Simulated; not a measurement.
What r²SCAN and HSE06 cost for K3Nb3B2O12

The system is a crystal of composition K3Nb3B2O12. A run at the HSE06 level (20 atoms, 6×6×2 k mesh) took 7.6 min, on 6 threads of an Intel Xeon Platinum 8488C (Sapphire Rapids). Every run below took under ten minutes.

Cell: 20 atoms, space group P-62m, edges of 8.883, 8.883 and 3.800 Å, angles of 90°, 90° and 120°, 12.98 Å³ per atom. Single points with forces, stress, DOS, Bader charges, populations and fields on a grid, run with an electronic-structure code. Settings: no spin polarisation. Each one ran with 6 threads of an Intel Xeon Platinum 8488C (Sapphire Rapids).

Method  Basis                         k mesh  Gap (eV)  Pressure (GPa)  Largest force (eV/Å)  Wall time  Notes
r²SCAN  PAW (an earlier set), 500 eV  6×6×8   2.36      0.6             0.981                 92 s       also bands on a path
HSE06   PAW (an earlier set), 420 eV  6×6×2   3.35      −1.6            0.158                 7.6 min    also bands on a path
PBE0    PAW (an earlier set), 420 eV  6×6×2   4.10      −1.7            0.159                 2.5 min

No ratio to r²SCAN is drawn for HSE06 or PBE0, since the runs differ in settings.

Starting cell: 20 atoms, space group P31m, edges of 8.753, 8.753 and 3.966 Å, angles of 90°, 90° and 120°, 13.16 Å³ per atom. Relaxation of cell and atoms, computed with an electronic-structure code. Settings: plane waves to 500 eV with PAW (an earlier set); a 6×6×2 k mesh; no spin polarisation. r²SCAN took 2.2 min on 6 threads of an Intel Xeon Platinum 8488C (Sapphire Rapids). Result: relaxed volume 12.98 Å³/atom, gap 2.37 eV.

The HSE06 run was launched with:
    dft run input.yaml --threads 6 --pin off --max-ram 14336MiB --backend cpu --events-out ev --progress --plain --runs-dir out

Times are wall-clock times, each measured once on a shared host, where other jobs can slow it. The program was a development build of December 2026, and later builds may differ in speed. Gaps are read on the k mesh, which can miss the band edges. The 6×6×2 mesh is coarse, and a denser one would cost more. The results hold for the settings shown, and need not be converged.
